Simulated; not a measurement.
# What PBE and HSE06 cost for Ga15P16H

The system is a supercell of composition Ga15P16H with a charge of −1 per cell. A run at the HSE06 level (32 atoms, 1×1×1 shifted k mesh) needed 48 s, on one NVIDIA H100 GPU and 2 threads of an AMD EPYC 7R13 (Zen 3), building on an earlier run. Every run below took under a minute.

Cell: 32 atoms, edges of 9.442 Å, angles of 109.5°, 20.25 Å³ per atom. Single points with forces, computed with an electronic-structure code. Settings: a 1×1×1 shifted k mesh; spin-polarised; total moment held. Each run used one NVIDIA H100 GPU and 2 threads of an AMD EPYC 7R13 (Zen 3).

| Method | Basis | Gap (eV) | Largest force (eV/Å) | Net moment (μB) | Wall time | Notes |
| --- | --- | --- | --- | --- | --- | --- |
| LDA | PAW (an earlier set), 420 eV | 0.06 | 0.347 | 1.00 | 5.7 s |  |
| PBE | PAW (an earlier set), 550 eV | 0.10 | 0.018 | 1.00 | 11 s |  |
| r²SCAN | PAW (an earlier set), 500 eV | 0.22 | 0.283 | 1.00 | 7.2 s |  |
| HSE06 | PAW (an earlier set), 420 eV | – | 0.229 | – | 48 s | started from an earlier run; also populations, field gradients and analysis of states |

No ratio to PBE is drawn for r²SCAN or HSE06, since the runs differ in settings. At one k point in this cell, the results of HSE06 may be off.

Each time is the wall time of a single run on a shared host, where other jobs can slow it. Other jobs may have used the GPU too. The times of the program are those of a development build of December 2026. With spin, its times can include a search for a lower state. Gaps lie between the cell's highest filled and lowest empty level on the k mesh. The 1×1×1 mesh is coarse, and a denser one would cost more. Results belong to these settings; their convergence is not shown here.
